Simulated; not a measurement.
What LDA and CCSD(T) cost for C2H7OSi

C2H7OSi (SMILES [CH2]C[SiH2]O) has 11 atoms, and is taken here as neutral and with spin multiplicity 2. A run at the CCSD(T)/def2-TZVPP level (233 basis functions) took 16 min, on 4 threads of an Arm Neoverse V1.

Neighbour distances include: Si–O 1.65 Å, Si–C 1.89 Å, C–C 1.47 Å, Si–H 1.48 to 1.49 Å. Single points, run with an electronic-structure code. Settings: unrestricted. Each one ran with 4 threads of an Arm Neoverse V1.

Method      Basis                       Energy (hartree)  Correlation energy (hartree)  Dipole (D)  Wall time  Notes
LDA         def2-TZVPP (233 functions)  −442.72222        –                             –           1.4 s
revPBE-D4   def2-TZVPP (233 functions)  −445.11188        –                             –           2.7 s
B97M-V      def2-TZVPP (233 functions)  −445.10660        –                             –           11 s
r²SCAN-D4   def2-TZVPP (233 functions)  −445.09354        –                             1.33        6.5 s      also forces
HSE06-D4    def2-TZVPP (233 functions)  −444.88916        –                             –           4.1 s
PBE0-D4     def2-TZVPP (233 functions)  −444.90491        –                             –           3.9 s
r²SCAN0-D4  def2-TZVPP (233 functions)  −445.07422        –                             –           6.5 s
PBE-QIDH    def2-TZVPP (233 functions)  −444.79398        –                             –           5.5 s      8 frozen orbitals
MP2         def2-QZVPP (451 functions)  −444.44542        −0.73822                      –           23 s       8 frozen orbitals
RPA@PBE     def2-TZVPP (233 functions)  −444.81380        −1.17313                      –           6.0 s      8 frozen orbitals
CCSD(T)     def2-TZVPP (233 functions)  −444.44964        −0.75927                      –           16 min     8 frozen orbitals

No ratio to LDA/def2-TZVPP is drawn for the higher levels, because of different settings or searches for a lower state.

The CCSD(T)/def2-TZVPP run was launched with:
    dft run in.yaml --threads 4 --pin off --events-out ev --progress --plain --max-ram 10444MiB

Each time is the wall time of a single run on a shared host, where other jobs can slow it. The program was a development build of December 2026, and later builds may differ in speed. Unless noted, its times include a search for a lower state from other starts. Results belong to these settings; their convergence is not shown here.
